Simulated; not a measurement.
# What PBE and CCSD(T) cost for C2H3BS

C2H3BS has 7 atoms, and is taken here as neutral and with spin multiplicity 1. A run at the CCSD(T)/def2-TZVPP level (177 basis functions) finished in 41 s, on 2 threads of an Arm Neoverse V2. Every run below took under a minute.

Neighbour distances: C–S 1.69 Å, B–C 1.33 to 1.45 Å, S–H 1.35 Å, C–H 1.07 to 1.09 Å. Single points, computed with an electronic-structure code. Settings: def2-TZVPP (177 functions). Each one ran with 2 threads of an Arm Neoverse V2.

| Method | Energy (hartree) | Correlation energy (hartree) | HOMO–LUMO gap (eV) | Wall time | Notes |
| --- | --- | --- | --- | --- | --- |
| PBE-D4 | −500.66808 | – | – | 2.5 s |  |
| r²SCAN-D4 | −500.88218 | – | – | 5.0 s |  |
| B3LYP-D4 | −501.00780 | – | – | 2.7 s |  |
| PBE0-D4 | −500.69818 | – | 2.99 | 2.9 s |  |
| ωB97M-V | −500.89230 | – | – | 8.5 s |  |
| CCSD(T) | −500.25194 | −0.66328 | – | 41 s | 8 frozen orbitals |

On like hardware and at like settings, r²SCAN-D4 took about 2.0 times as long as PBE-D4, ωB97M-V about 3.5 times and CCSD(T) about 16 times.

The CCSD(T) run was launched with `dft run in.yaml --threads 2 --pin off --events-out ev --progress --plain --max-ram 4352MiB`.

Times are wall-clock times, each measured once on a host shared with other jobs, which makes it rough. The program was a development build of December 2026, and later builds may differ in speed. Unless noted, its times include a search for a lower state from other starts. Results belong to these settings; their convergence is not shown here.
